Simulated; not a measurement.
# CH7GeNOSi: results and run times by method

CH7GeNOSi (SMILES N[SiH]([GeH3])C=O) has 12 atoms, and is taken here as neutral and with spin multiplicity 1. A run at the CCSD(T)/def2-SVP level (127 basis functions) needed 9.6 s, on 2 threads of an Intel Xeon 6975P-C (Granite Rapids). Every run below took under ten seconds.

Neighbour distances include: Ge–Si 2.39 Å, Si–N 1.73 Å, Si–C 1.94 Å, C–O 1.21 Å. Single points, run with an electronic-structure code. Hardware for each run: 2 threads of an Intel Xeon 6975P-C (Granite Rapids).

| Method | Basis | Energy (hartree) | Correlation energy (hartree) | Wall time | Notes |
| --- | --- | --- | --- | --- | --- |
| MP2 | def2-TZVPP (281 functions) | −2536.62716 | −0.98377 | 6.6 s | 17 frozen orbitals |
| CCSD(T) | def2-SVP (127 functions) | −2535.94964 | −0.88189 | 9.6 s | 17 frozen orbitals |

No ratio is drawn from the two times, since the runs differ in settings.

Another geometry was used too. Neighbour distances include: Ge–Si 2.35 Å, Si–N 1.72 Å, Si–C 1.92 Å, C–O 1.21 Å. Single point, run with an electronic-structure code. Settings: def2-SVP (127 functions); no search from other starts. r²SCAN-D4 took 1.3 s on 2 threads of an Intel Xeon 6975P-C (Granite Rapids). Result: energy −2538.17243 hartree, HOMO–LUMO gap 3.18 eV.

The CCSD(T)/def2-SVP run was launched with `dft run input.yaml --threads 2 --pin off --max-ram 5220MiB --events-out events.jsonl --progress --plain --runs-dir runs`.

Times are wall-clock times, each measured once on a shared host, where other jobs can slow it. The program was a development build of December 2026, and later builds may differ in speed. Unless noted, its times include a search for a lower state from other starts. Results belong to these settings; their convergence is not shown here.
